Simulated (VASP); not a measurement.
# The cost of calculations on BC15

The system is a supercell of composition BC15. A run at the r²SCAN level (16 atoms, 6×6×6 k mesh) took 16 min in VASP, with 1 MPI rank on an Intel Xeon Platinum 8259CL (Cascade Lake).

Starting cell: 16 atoms, edges of 5.051 Å, angles of 60°, 5.69 Å³ per atom. Relaxation of the atoms, computed with VASP 6.6.1. Further output: populations. Settings: plane waves to 520 eV with PAW (B, C); a 3×3×3 k mesh; spin-polarised. PBE took 12 min with 1 MPI rank on an Intel Xeon. Result: no gap, net moment 0.04 μB.

Another structure of this composition: 16 atoms, edges of 5.037 Å, angles of 60°, 5.65 Å³ per atom. Single point with forces, stress and populations, computed with VASP 6.6.1. Settings: plane waves to 580 eV with PAW (B, C); a 6×6×6 k mesh; spin-polarised. r²SCAN took 16 min with 1 MPI rank on an Intel Xeon Platinum 8259CL (Cascade Lake). Result: no gap, pressure 8.8 GPa, largest force 1.148 eV/Å.

The forces show that the atoms are well away from equilibrium. The time of r²SCAN includes a first step with PBE, which took 5.5 min.

Each step of the r²SCAN run was launched with `mpirun -np 1 vasp_std > vasp.out`.

Times are wall-clock times, each measured once on a shared host, where other jobs can slow it. The 3×3×3 mesh is coarse, and a denser one would cost more. Results belong to these settings; their convergence is not shown here.
